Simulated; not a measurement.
# Timings for CH4GaLiO: HF and r²SCAN

CH4GaLiO has 8 atoms, and is taken here as neutral and with spin multiplicity 1. A run at the r²SCAN-D4/def2-SVP level (89 basis functions) needed 1.8 s, on 2 threads of an Arm Neoverse V1.

Neighbour distances include: Ga–O 1.77 Å, Li–Ga 3.05 Å, C–O 1.41 Å, Li–O 1.95 Å. Single points, run with an electronic-structure code. Each one ran with 2 threads of an Arm Neoverse V1.

| Method | Basis | Energy (hartree) | Wall time | Notes |
| --- | --- | --- | --- | --- |
| r²SCAN-D4 | def2-SVP (89 functions) | −2047.67755 | 1.8 s | no search from other starts |
| HF | STO-3G (37 functions) | −2021.77993 | 0.44 s |  |

No cost ratio is given, since the runs differ in settings.

The r²SCAN-D4/def2-SVP run was launched with `dft run input.yaml --threads 2 --pin off --max-ram 4350MiB --events-out events.jsonl --progress --plain --runs-dir runs`.

Times are wall-clock times, each measured once on a shared host, where other jobs can slow it. The times of the program are those of a development build of December 2026. Unless noted, its times include a search for a lower state from other starts. Results belong to these settings; their convergence is not shown here.
